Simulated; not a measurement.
C2H4Al at 2 levels of theory: results, times and hardware

C2H4Al (SMILES [CH-]=[CH][AlH2]) has 7 atoms, and is taken here with a charge of −1 and with spin multiplicity 1. A run at the r²SCAN-D4/def2-SVPD level (96 basis functions) finished in 1.9 s, on 1 thread of an Arm Neoverse V2. Every run below took under ten seconds.

Neighbour distances: Al–C 1.99 Å, C–C 1.34 Å, Al–H 1.64 to 1.65 Å, C–H 1.11 to 1.12 Å. Single points, run with an electronic-structure code. Hardware for each run: 1 thread of an Arm Neoverse V2.

Method     Basis                     Energy (hartree)  Wall time  Notes
r²SCAN-D4  def2-SVPD (96 functions)  −320.73706        1.9 s      no search from other starts
HF         STO-3G (23 functions)     −315.80822        0.08 s

No cost ratio is given, since the runs differ in settings.

The r²SCAN-D4/def2-SVPD run was launched with:
    dft run input.yaml --threads 1 --pin off --max-ram 2610MiB --events-out events.jsonl --progress --plain --runs-dir runs

Times are wall-clock times, each measured once on a shared host, where other jobs can slow it. The program was a development build of December 2026, and later builds may differ in speed. Unless noted, its times include a search for a lower state from other starts. Results belong to these settings; their convergence is not shown here.
